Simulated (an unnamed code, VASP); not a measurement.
# Mg31Te32: results and run times by method

The system is a supercell of composition Mg31Te32. A run at the HSE06 level (63 atoms, 1×1×1 shifted k mesh) finished in 86 s in the unnamed code, on one NVIDIA GB200 GPU and 8 threads of an Arm Neoverse V2.

Cell: 63 atoms, edges of 12.878 Å, angles of 90°, 33.90 Å³ per atom. Single point with forces, populations and analysis of states, run with the unnamed code. Settings: plane waves to 420 eV with PAW; a 1×1×1 shifted k mesh; spin-polarised; symmetry off. HSE06 took 86 s on one NVIDIA GB200 GPU and 8 threads of an Arm Neoverse V2. Result: largest force 0.233 eV/Å.

At one k point in this cell, the results of HSE06 may be off.

The cell is the same as above. Single point with forces, stress and populations, computed with VASP 6.6.1. Settings: plane waves to 400 eV with PAW (Mg, Te); a 1×1×1 shifted k mesh; spin-polarised; symmetry off; PBEsol with 1 MPI rank on an AMD EPYC 9R45 (Zen 5). Result: pressure −0.3 GPa, largest force 0.043 eV/Å, net moment 1.70 μB.

The HSE06 run was launched with `dft run in.yaml --threads 8 --pin off --max-ram 118750MiB --runs-dir r --events-out ev --progress --plain --backend cuda --devices 0, --max-vram 170GiB`.

Each time is the wall time of a single run on a host shared with other jobs, which makes it rough. Other jobs may have used the GPU too. The unnamed code was a development build of December 2026, and later builds may differ in speed. With spin, its times can include a search for a lower state. Results belong to these settings; their convergence is not shown here.
